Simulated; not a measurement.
# How long does r²SCAN take for GeSiH5O2Cl?

GeSiH5O2Cl (SMILES [OH][GeH2][O][SiH2]Cl) has 10 atoms, and is taken here as neutral and with spin multiplicity 1. A run at the r²SCAN-D4/def2-SVP level (121 basis functions) needed 3.3 s, on 2 threads of an AMD EPYC 7R43 (Zen 3). Every run below took under ten seconds.

Neighbour distances include: Ge–O 1.72 to 1.75 Å, Si–Cl 2.00 Å, Si–O 1.62 Å, Ge–H 1.49 to 1.50 Å. Single points, run with an electronic-structure code. Hardware for each run: 2 threads of an AMD EPYC 7R43 (Zen 3).
- r²SCAN-D4 (def2-SVP, 121 functions; no search from other starts): 3.3 s; energy −2979.52685 hartree, HOMO–LUMO gap 7.67 eV
- HF (STO-3G, 51 functions): 0.71 s; energy −2942.64622 hartree

No ratio is drawn from the two times, since the runs differ in settings.

The r²SCAN-D4/def2-SVP run was launched with `dft run input.yaml --threads 2 --pin off --max-ram 4350MiB --events-out events.jsonl --progress --plain --runs-dir runs`.

Times are wall-clock times, each measured once on a host shared with other jobs, which makes it rough. The program was a development build of December 2026, and later builds may differ in speed. Unless noted, its times include a search for a lower state from other starts. The results hold for the settings shown, and need not be converged.
